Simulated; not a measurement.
# C8H7F3O2: results and run times by method

C8H7F3O2 (SMILES O.O=C(c1ccccc1)C(F)(F)F) has 20 atoms, and is taken here as neutral and with spin multiplicity 1. A geometry optimisation at the PBE0-D4/def2-TZVP level (445 basis functions) took 19 min, on 8 threads of an Arm Neoverse V1.

Neighbour distances at the start include: C–F 1.34 to 1.36 Å, C–O 1.22 Å, C–C 1.40 to 1.56 Å, O–H 0.97 to 0.98 Å. No bond of normal length joins H2O and C8H5F3O, which come within 2.31 Å. Geometry optimisation, run with an electronic-structure code. Settings: def2-TZVP (445 functions). PBE0-D4 took 19 min on 8 threads of an Arm Neoverse V1. Result: energy −758.56726 hartree, dipole 6.22 D.

Neighbour distances at the start include: C–F 1.33 to 1.34 Å, C–O 1.21 Å, C–C 1.38 to 1.56 Å, O–H 0.96 to 0.97 Å. No bond of normal length joins H2O and C8H5F3O, which come within 1.98 Å. Geometry optimisation, computed with an electronic-structure code. Settings: def2-SVP (217 functions). PBE-D4 took 36 s on 8 threads of an Arm Neoverse V2. Result: energy −757.68367 hartree, dipole 3.60 D.

The PBE0-D4/def2-TZVP run was launched with `dft run input.yaml --threads 8 --pin off --max-ram 22528MiB --backend cpu --events-out ev --progress --plain --runs-dir out`.

Each time is the wall time of a single run on a host shared with other jobs, which makes it rough. The program was a development build of December 2026, and later builds may differ in speed. Unless noted, its times include a search for a lower state from other starts. Results belong to these settings; their convergence is not shown here.
